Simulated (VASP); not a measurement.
# Cs3Tl2Cl9 at 2 levels of theory: results, times and hardware

The system is a periodic cell of composition Cs3Tl2Cl9. A run at the r²SCAN level (28 atoms, 3×3×3 k mesh) needed 5.7 min in VASP, on one NVIDIA H100 GPU and 1 MPI rank on an AMD EPYC 7R13 (Zen 3). Every run below took under ten minutes.

Cell: 28 atoms, space group R-3c, edges of 9.692 Å, angles of 83.7°, 31.97 Å³ per atom. Single points with forces, stress and field gradients, computed with VASP 6.6.1. Settings: plane waves to 520 eV with PAW (Cl, Cs_sv, Tl_d); a 3×3×3 k mesh; no spin polarisation.
- PBE: 7.7 min with 4 MPI ranks on an AMD EPYC 7R13 (Zen 3); gap 2.25 eV, pressure 1.2 GPa, largest force 0.157 eV/Å
- r²SCAN: 5.7 min on one NVIDIA H100 GPU and 1 MPI rank on an AMD EPYC 7R13 (Zen 3); gap 2.63 eV, pressure −0.1 GPa, largest force 0.020 eV/Å

No ratio is drawn from the two times, since the runs differ in hardware and settings. The gap is 0.38 eV wider with r²SCAN than with PBE. The time of r²SCAN includes a first step with PBE, which took 2.0 min.

Each step of the r²SCAN run was launched with `mpirun -np 1 vasp_std > vasp.out`.

Times are wall-clock times, each measured once on a shared host, where other jobs can slow it. Other jobs may have used the GPU too. Gaps are read on the k mesh, which can miss the band edges. The results hold for the settings shown, and need not be converged.
